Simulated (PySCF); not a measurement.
# How long does PBE0 take for C5H8NO2?

C5H8NO2 (SMILES C=C([O-])C(=O)N(C)C) has 16 atoms, and is taken here with a charge of −1 and with spin multiplicity 1. An NMR calculation at the PBE0/pcSseg-1 level (176 basis functions) needed 29 s in PySCF, on 1 thread of an AMD EPYC 7R43 (Zen 3).

Neighbour distances: C–O 1.23 to 1.28 Å, C–N 1.37 to 1.44 Å, C–C 1.36 to 1.52 Å, C–H 1.08 to 1.10 Å. NMR calculations with field gradients and a triplet excitation, run with PySCF 2.14.0 (with in-house routines). Settings: pcSseg-1 (176 functions); density fitting. Hardware for each run: 1 thread of an AMD EPYC 7R43 (Zen 3).
- BP86: 47 s; mean C shielding 84.9 ppm, mean H shielding 27.98 ppm, HOMO–LUMO gap 2.81 eV
- PBE0: 29 s; mean C shielding 87.8 ppm, mean H shielding 28.06 ppm, HOMO–LUMO gap 4.81 eV

No ratio is drawn from the two times, since the runs differ in settings.

Each time is the wall time of a single run on a shared host, where other jobs can slow it. Results belong to these settings; their convergence is not shown here.
